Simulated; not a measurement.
# The cost of calculations on C5H9O2S

C5H9O2S (SMILES CC1OC(=O)C[S+]1C) has 17 atoms, and is taken here with a charge of +1 and with spin multiplicity 1. A run at the CCSD(T)/def2-SVP level (161 basis functions) took 83 s, on 2 threads of an Intel Xeon at 2.7 GHz. Every run below took under five minutes.

Neighbour distances: C–S 1.82 to 1.93 Å, C–O 1.18 to 1.39 Å, C–C 1.51 to 1.54 Å, C–H 1.10 Å. Single points, computed with an electronic-structure code. Hardware for each run: 2 threads of an Intel Xeon at 2.7 GHz.
- MP2 (def2-TZVPP, 385 functions; 12 frozen orbitals): 24 s; energy −743.19727 hartree, correlation energy −1.46399 hartree
- CCSD(T) (def2-SVP, 161 functions; 12 frozen orbitals): 83 s; energy −742.47569 hartree, correlation energy −1.28785 hartree

No cost ratio is given, since the runs differ in settings.

Another geometry was used too. Neighbour distances: C–S 1.80 to 1.89 Å, C–O 1.18 to 1.38 Å, C–C 1.51 to 1.55 Å, C–H 1.09 Å. Single point, run with an electronic-structure code. Settings: def2-SVP (161 functions); no search from other starts. r²SCAN-D4 took 3.6 s on 2 threads of an Intel Xeon at 2.7 GHz. Result: energy −743.72416 hartree.

The CCSD(T)/def2-SVP run was launched with `dft run input.yaml --threads 2 --pin off --max-ram 5220MiB --events-out events.jsonl --progress --plain --runs-dir runs`.

Times are wall-clock times, each measured once on a shared host, where other jobs can slow it. The times of the program are those of a development build of December 2026. Unless noted, its times include a search for a lower state from other starts. The results hold for the settings shown, and need not be converged.
